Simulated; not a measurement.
# Timings for Ti3O5: PBE, r²SCAN and more

The system is a crystal of composition Ti3O5. A relaxation of cell and atoms at the r²SCAN level (16 atoms, 4×4×3 k mesh) took 38 s, on 6 threads of an Arm Neoverse V2. Every run below took under five minutes.

Starting cell: 16 atoms, space group C2/c, edges of 5.658, 5.658 and 7.182 Å, angles of 109.6°, 109.6° and 53.3°, 10.68 Å³ per atom. Relaxations of cell and atoms, computed with an electronic-structure code. Settings: no spin polarisation.
- PBE (plane waves to 420 eV with PAW; 8×8×6 mesh): 3.9 min on 4 threads of an Arm Neoverse V1; relaxed volume 10.79 Å³/atom, no gap
- PBEsol (plane waves to 420 eV with PAW; 8×8×6 mesh): 2.9 min on 4 threads of a virtual AMD Turin (Zen 5); relaxed volume 10.44 Å³/atom, no gap
- r²SCAN (plane waves to 500 eV with PAW (an earlier set); 4×4×3 mesh): 38 s on 6 threads of an Arm Neoverse V2; relaxed volume 10.59 Å³/atom, no gap

No ratio to PBE is drawn for r²SCAN, since the runs differ in hardware and settings.

The r²SCAN run was launched with `dft run input.yaml --threads 6 --pin off --max-ram 14336MiB --backend cpu --events-out ev --progress --plain --runs-dir out`.

Each time is the wall time of a single run on a host shared with other jobs, which makes it rough. The program was a development build of December 2026, and later builds may differ in speed. The results hold for the settings shown, and need not be converged.
